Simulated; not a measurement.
# How long does r²SCAN take for C2H8GaN?

C2H8GaN (SMILES C[CH2][GaH][NH2]) has 12 atoms, and is taken here as neutral and with spin multiplicity 3, which need not be its ground state. A run at the r²SCAN-D4/def2-SVP level (114 basis functions) finished in 6.9 s, on 2 threads of an Arm Neoverse V1. Every run below took under ten seconds.

Neighbour distances include: Ga–N 1.82 Å, Ga–C 2.04 Å, C–C 1.53 Å, Ga–H 1.57 Å. Single point, computed with an electronic-structure code. Settings: def2-SVP (114 functions); unrestricted; no search from other starts. r²SCAN-D4 took 6.9 s on 2 threads of an Arm Neoverse V1. Result: energy −2060.03001 hartree.

Another geometry was used too. Neighbour distances include: Ga–N 1.79 Å, Ga–C 1.98 Å, C–C 1.59 Å, Ga–H 1.57 Å. The geometry need not be a minimum. Single point, run with an electronic-structure code. Settings: STO-3G (41 functions); unrestricted. PBEsol took 2.8 s on 4 threads of an Arm Neoverse V1. Result: energy −2033.72787 hartree.

The r²SCAN-D4/def2-SVP run was launched with `dft run input.yaml --threads 2 --pin off --max-ram 5220MiB --events-out events.jsonl --progress --plain --runs-dir runs`.

Times are wall-clock times, each measured once on a shared host, where other jobs can slow it. The program was a development build of December 2026, and later builds may differ in speed. Unless noted, its times include a search for a lower state from other starts. The results hold for the settings shown, and need not be converged.
